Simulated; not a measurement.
What PBE and r²SCAN cost for LiHg4Zn2

The system is a crystal of composition LiHg4Zn2. A run at the r²SCAN level (7 atoms, 8×8×6 k mesh) took 58 s, on 1 thread of an Intel Xeon Platinum 8488C (Sapphire Rapids).

Cell: 7 atoms, space group P4/mmm, edges of 4.675, 4.675 and 6.721 Å, angles of 90°, 20.99 Å³ per atom. Single points with forces and stress, computed with an electronic-structure code. Settings: no spin polarisation. Each run used 1 thread of an Intel Xeon Platinum 8488C (Sapphire Rapids).

Method  Basis        k mesh  Gap (eV)  Pressure (GPa)  Largest force (eV/Å)  Wall time
PBE     PAW, 420 eV  6×6×4   none      0.0             0.016                 14 s
r²SCAN  PAW, 500 eV  8×8×6   none      −2.3            0.044                 58 s

No ratio is drawn from the two times, since the runs differ in settings.

The r²SCAN run was launched with:
    dft run input.yaml --threads 1 --pin off --max-ram 2560MiB --backend cpu --events-out ev --progress --plain --runs-dir out

Each time is the wall time of a single run on a shared host, where other jobs can slow it. The program was a development build of December 2026, and later builds may differ in speed. The results hold for the settings shown, and need not be converged.
